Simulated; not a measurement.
Timings for Si3NH7: wPBEh and PBE-QIDH

Si3NH7 has 11 atoms, and is taken here with a charge of −1 and with spin multiplicity 2. A run at the PBE-QIDH/6-31G* level (82 basis functions) finished in 6.0 s, on 4 threads of an Arm Neoverse V2. Every run below took under a minute.

Neighbour distances: Si–Si 2.33 to 2.49 Å, Si–N 1.70 to 1.83 Å, Si–H 1.48 to 1.77 Å, N–H 1.01 Å. Single point with forces, run with an electronic-structure code. Settings: 6-31G* (82 functions); unrestricted. PBE-QIDH (16 frozen orbitals) took 6.0 s on 4 threads of an Arm Neoverse V2. Result: energy −926.55688 hartree.

Another geometry was used too. Neighbour distances: Si–Si 2.26 to 2.35 Å, Si–N 1.55 to 1.96 Å, Si–H 1.40 to 1.69 Å. No bond of normal length joins Si3NH6 and H, which come within 1.36 Å. The geometry need not be a minimum. Single point with forces, run with an electronic-structure code. Settings: def2-TZVPD (229 functions); unrestricted. wPBEh took 18 s on 4 threads of an Arm Neoverse V2. Result: energy −926.94541 hartree.

The PBE-QIDH/6-31G* run was launched with:
    dft run in.yaml --threads 4 --pin off --events-out ev --progress --plain --max-ram 10444MiB

Times are wall-clock times, each measured once on a host shared with other jobs, which makes it rough. The program was a development build of December 2026, and later builds may differ in speed. Unless noted, its times include a search for a lower state from other starts. Results belong to these settings; their convergence is not shown here.
